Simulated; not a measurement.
# What HF and r²SCAN cost for C2H4Al

C2H4Al has 7 atoms, and is taken here with a charge of +1 and with spin multiplicity 1. A run at the r²SCAN-D4/def2-SVP level (66 basis functions) took 2.5 s, on 1 thread of an Intel Xeon at 2.5 GHz (Skylake/Cascade Lake). Every run below took under ten seconds.

Neighbour distances: Al–C 1.90 Å, C–C 1.22 Å, Al–H 1.52 Å, C–H 1.06 Å. No bond of normal length joins C2H2Al, H and H, which come within 0.88 Å. Single points, computed with an electronic-structure code. Hardware for each run: 1 thread of an Intel Xeon at 2.5 GHz (Skylake/Cascade Lake).

| Method | Basis | Energy (hartree) | Wall time | Notes |
| --- | --- | --- | --- | --- |
| r²SCAN-D4 | def2-SVP (66 functions) | −320.41346 | 2.5 s | no search from other starts |
| HF | STO-3G (23 functions) | −315.81272 | 0.37 s |  |

No ratio is drawn from the two times, since the runs differ in settings.

The r²SCAN-D4/def2-SVP run was launched with `dft run input.yaml --threads 1 --pin off --max-ram 2610MiB --events-out events.jsonl --progress --plain --runs-dir runs`.

Each time is the wall time of a single run on a shared host, where other jobs can slow it. The times of the program are those of a development build of December 2026. Unless noted, its times include a search for a lower state from other starts. Results belong to these settings; their convergence is not shown here.
